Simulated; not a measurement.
What PBE and B2PLYP cost for CoN

CoN has 2 atoms, and is taken here as neutral and with spin multiplicity 3, which need not be its ground state. A run at the B2PLYP/def2-QZVPP level (157 basis functions) finished in 85 s, on one NVIDIA H100 GPU and 2 threads of an AMD EPYC 7R13 (Zen 3).

Neighbour distances: Co–N 1.66 Å. Single points, run with an electronic-structure code. Settings: unrestricted.

Method   Basis                       Energy (hartree)  Correlation energy (hartree)  Wall time  Hardware                                            Notes
PBE      def2-SVP (45 functions)     −1436.85853       –                             11 s       1 thread, Intel Xeon 6975P-C (Granite Rapids)
revPBE   def2-SVP (45 functions)     −1437.04825       –                             12 s       1 thread, Intel Xeon 6975P-C (Granite Rapids)
r²SCAN   def2-SVP (45 functions)     −1437.10123       –                             27 s       1 thread, Intel Xeon 6975P-C (Granite Rapids)
HF       def2-SVP (45 functions)     −1435.47771       –                             7.0 s      1 thread, Intel Xeon 6975P-C (Granite Rapids)
B3LYP    def2-SVP (45 functions)     −1437.17318       –                             10 s       1 thread, Intel Xeon 6975P-C (Granite Rapids)
PBE0     def2-SVP (45 functions)     −1436.83104       –                             10 s       1 thread, Intel Xeon 6975P-C (Granite Rapids)
ωB97M-V  def2-SVP (45 functions)     −1437.02299       –                             33 s       1 thread, Intel Xeon 6975P-C (Granite Rapids)
B2PLYP   def2-SVP (45 functions)     −1436.74143       –                             43 s       1 thread, Intel Xeon 6975P-C (Granite Rapids)       10 frozen orbitals
B2PLYP   def2-QZVPP (157 functions)  −1437.10116       –                             85 s       1 × NVIDIA H100 + 2 threads, AMD EPYC 7R13 (Zen 3)  10 frozen orbitals
MP2      def2-mTZVP (52 functions)   −1435.98221       −0.25678                      16 s       1 thread, Intel Xeon 6975P-C (Granite Rapids)       10 frozen orbitals
RPA@PBE  def2-SVP (45 functions)     −1435.96439       −0.72269                      16 s       1 thread, Intel Xeon 6975P-C (Granite Rapids)       10 frozen orbitals

No ratio to PBE/def2-SVP is drawn for the higher levels, because of different hardware or settings or searches for a lower state. ⟨S²⟩ of the unrestricted determinant reaches 3.87, against 2.00 for a pure spin state.

The B2PLYP/def2-QZVPP run was launched with:
    dft run in.yaml --threads 2 --pin off --events-out ev --progress --plain --max-ram 24576MiB --backend cuda --devices 0, --max-vram 18GiB

Each time is the wall time of a single run on a shared host, where other jobs can slow it. Other jobs may have used the GPU too. The times of the program are those of a development build of December 2026. Unless noted, its times include a search for a lower state from other starts. Results belong to these settings; their convergence is not shown here.
